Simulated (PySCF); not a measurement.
# Timings for C3H9BO2Si2: OLYP and PBE0

C3H9BO2Si2 (SMILES B[Si](O)(C#CC)O[SiH3]) has 17 atoms, and is taken here as neutral and with spin multiplicity 1. An NMR calculation at the PBE0/pcSseg-1 level (195 basis functions) took 32 s in PySCF, on 1 thread of an Arm Neoverse V1. Every run below took under a minute.

Neighbour distances include: Si–O 1.61 to 1.65 Å, Si–C 1.87 Å, B–Si 1.95 Å, C–C 1.21 to 1.45 Å. NMR calculations, run with PySCF 2.14.0 (with in-house routines). Settings: pcSseg-1 (195 functions); density fitting. Each one ran with 1 thread of an Arm Neoverse V1.

| Method | Mean C shielding (ppm) | Mean H shielding (ppm) | HOMO–LUMO gap (eV) | Wall time | Notes |
| --- | --- | --- | --- | --- | --- |
| OLYP | 120.2 | 26.81 | 3.07 | 23 s | continuum solvent, dimethylsulfoxide |
| PBE0 | 119.9 | 26.86 | 5.15 | 32 s | also field gradients |

No ratio is drawn from the two times, since the runs differ in settings.

Each time is the wall time of a single run on a host shared with other jobs, which makes it rough. Results belong to these settings; their convergence is not shown here.
